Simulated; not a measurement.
Timings for C5H9OS: r²SCAN, CCSD(T) and more

C5H9OS (SMILES CSCCCC#[O+]) has 16 atoms, and is taken here with a charge of +1 and with spin multiplicity 1. A run at the CCSD(T)/def2-SVP level (147 basis functions) took 31 s, on 4 threads of an Arm Neoverse V2. Every run below took under a minute.

Neighbour distances: C–S 1.82 to 1.84 Å, C–O 1.15 Å, C–C 1.40 to 1.56 Å, C–H 1.11 to 1.19 Å. Single points, computed with an electronic-structure code. Each run used 4 threads of an Arm Neoverse V2.

Method   Basis                       Energy (hartree)  Correlation energy (hartree)  Wall time  Notes
MP2      def2-TZVPP (354 functions)  −668.03889        −1.24084                      8.4 s      11 frozen orbitals
CCSD(T)  def2-SVP (147 functions)    −667.45826        −1.10910                      31 s       11 frozen orbitals

No cost ratio is given, since the runs differ in settings.

Another geometry was used too. Neighbour distances: C–S 1.81 to 1.82 Å, C–O 1.13 Å, C–C 1.39 to 1.57 Å, C–H 1.09 to 1.10 Å. Single point, run with an electronic-structure code. Settings: def2-SVP (147 functions); no search from other starts. r²SCAN-D4 took 1.9 s on 4 threads of an Arm Neoverse V2. Result: energy −668.55060 hartree.

The CCSD(T)/def2-SVP run was launched with:
    dft run input.yaml --threads 4 --pin off --max-ram 7830MiB --events-out events.jsonl --progress --plain --runs-dir runs

Times are wall-clock times, each measured once on a shared host, where other jobs can slow it. The program was a development build of December 2026, and later builds may differ in speed. Unless noted, its times include a search for a lower state from other starts. The results hold for the settings shown, and need not be converged.
